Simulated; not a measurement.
# Timings for LiBr: PBE0, CCSDT and more

LiBr has 2 atoms, and is taken here with a charge of −1 and with spin multiplicity 2. A run at the CCSDT/cc-pVDZ level (41 basis functions) took 16 s, on 1 thread of an Intel Xeon Platinum 8259CL (Cascade Lake).

Neighbour distances: Li–Br 2.17 Å. Single points, run with an electronic-structure code. Settings: cc-pVDZ (41 functions); unrestricted. Each run used 1 thread of an Intel Xeon Platinum 8259CL (Cascade Lake).
- MP2 (9 frozen orbitals): 0.79 s; energy −2580.07066 hartree, correlation energy −0.13685 hartree
- CCSD (9 frozen orbitals): 1.3 s; energy −2580.07994 hartree, correlation energy −0.14613 hartree
- CCSD(T) (9 frozen orbitals): 1.7 s; energy −2580.08222 hartree, correlation energy −0.14840 hartree
- CCSDT (9 frozen orbitals): 16 s; energy −2580.08240 hartree, correlation energy −0.14859 hartree

No ratio to MP2 is drawn for CCSD, CCSD(T) or CCSDT, because of searches for a lower state. CCSDT lies 0.18 millihartree below CCSD(T).

Neighbour distances: Li–Br 2.17 Å. Single point, computed with an electronic-structure code. Settings: def2-TZVPD (74 functions); unrestricted; no search from other starts. PBE0 took 1.6 s on 1 thread of an Arm Neoverse V1. Result: energy −2581.45930 hartree.

The CCSDT/cc-pVDZ run was launched with `dft run molecule.yaml --threads 1 --pin off --max-ram 3480MiB --events-out events.jsonl --progress --plain --runs-dir runs`.

Each time is the wall time of a single run on a host shared with other jobs, which makes it rough. The program was a development build of December 2026, and later builds may differ in speed. Unless noted, its times include a search for a lower state from other starts. The results hold for the settings shown, and need not be converged.
